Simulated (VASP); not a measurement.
The cost of calculations on SrMg2

The system is a crystal of composition SrMg2. A run at the r²SCAN level (6 atoms, 6×6×6 k mesh) took 16 min in VASP, with 1 MPI rank on an AMD EPYC (Zen 5).

Cell: 6 atoms, space group Cmcm, edges of 6.108, 6.108 and 5.699 Å, angles of 90°, 90° and 61°, 31.00 Å³ per atom. Single points with forces and stress, run with VASP 6.6.1. Settings: a 6×6×6 k mesh; no spin polarisation. Each run used 1 MPI rank on an AMD EPYC (Zen 5).

Method  Basis                    Gap (eV)  Pressure (GPa)  Largest force (eV/Å)  Wall time  Notes
LDA     PAW (Mg, Sr_sv), 600 eV  none      −2.0            0.075                 3.0 min
r²SCAN  PAW (Mg, Sr_sv), 660 eV  none      −0.1            0.134                 16 min     also fields on a grid

No ratio is drawn from the two times, since the runs differ in settings. The time of r²SCAN includes a first step with PBE, which took 3.2 min.

Each step of the r²SCAN run was launched with:
    mpirun -np 1 vasp_std > vasp.out

Each time is the wall time of a single run on a host shared with other jobs, which makes it rough. Results belong to these settings; their convergence is not shown here.
